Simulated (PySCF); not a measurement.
# C6H6BFO2: results and run times by method

C6H6BFO2 (SMILES OB(O)c1cccc(F)c1) has 16 atoms, and is taken here as neutral and with spin multiplicity 1. An NMR calculation at the HSE06/pcSseg-1 level (200 basis functions) took 33 s in PySCF, on 1 thread of an Intel Xeon 6975P-C (Granite Rapids). Every run below took under a minute.

Neighbour distances include: C–F 1.35 Å, B–O 1.35 to 1.36 Å, C–C 1.38 to 1.40 Å, B–C 1.59 Å. NMR calculations, run with PySCF 2.14.0 (with in-house routines). Settings: density fitting. Each one ran with 1 thread of an Intel Xeon 6975P-C (Granite Rapids).

| Method | Basis | Mean C shielding (ppm) | Mean H shielding (ppm) | HOMO–LUMO gap (eV) | Wall time | Notes |
| --- | --- | --- | --- | --- | --- | --- |
| HCTH407 | 6-31++G** (216 functions) | 70.2 | 25.35 | 4.39 | 44 s | also field gradients and a triplet excitation |
| HSE06 | pcSseg-1 (200 functions) | 47.1 | 24.63 | 5.54 | 33 s | continuum solvent, dimethylsulfoxide |
| PBE0 | pcSseg-1 (200 functions) | 48.4 | 25.08 | 6.28 | 26 s | also field gradients |

No ratio to HCTH407/6-31++G** is drawn for HSE06/pcSseg-1 or PBE0/pcSseg-1, since the runs differ in settings.

Times are wall-clock times, each measured once on a host shared with other jobs, which makes it rough. The results hold for the settings shown, and need not be converged.
